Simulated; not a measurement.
# AlGeSiH6 at 3 levels of theory: results, times and hardware

AlGeSiH6 (SMILES [AlH2][GeH][SiH3]) has 9 atoms, and is taken here as neutral and with spin multiplicity 2. A run at the CCSD(T)/def2-SVP level (98 basis functions) took 22 s, on 2 threads of an Intel Xeon Platinum 8259CL (Cascade Lake). Every run below took under a minute.

Neighbour distances include: Ge–Si 2.37 Å, Al–Ge 2.41 Å, Ge–H 1.54 Å, Si–H 1.49 to 1.50 Å. Single points, computed with an electronic-structure code. Settings: unrestricted. Each one ran with 2 threads of an Intel Xeon Platinum 8259CL (Cascade Lake).

| Method | Basis | Energy (hartree) | Correlation energy (hartree) | Dipole (D) | Wall time | Notes |
| --- | --- | --- | --- | --- | --- | --- |
| PBE0 | def2-TZVPD (194 functions) | −2612.00502 | – | 0.26 | 12 s | also forces |
| MP2 | def2-TZVPP (216 functions) | −2610.15251 | −0.44816 | – | 9.3 s | 19 frozen orbitals |
| CCSD(T) | def2-SVP (98 functions) | −2609.69272 | −0.44083 | – | 22 s | 19 frozen orbitals |

No ratio to PBE0/def2-TZVPD is drawn for MP2/def2-TZVPP or CCSD(T)/def2-SVP, since the runs differ in settings.

The CCSD(T)/def2-SVP run was launched with `dft run input.yaml --threads 2 --pin off --max-ram 4350MiB --events-out events.jsonl --progress --plain --runs-dir runs`.

Times are wall-clock times, each measured once on a shared host, where other jobs can slow it. The program was a development build of December 2026, and later builds may differ in speed. Unless noted, its times include a search for a lower state from other starts. Results belong to these settings; their convergence is not shown here.
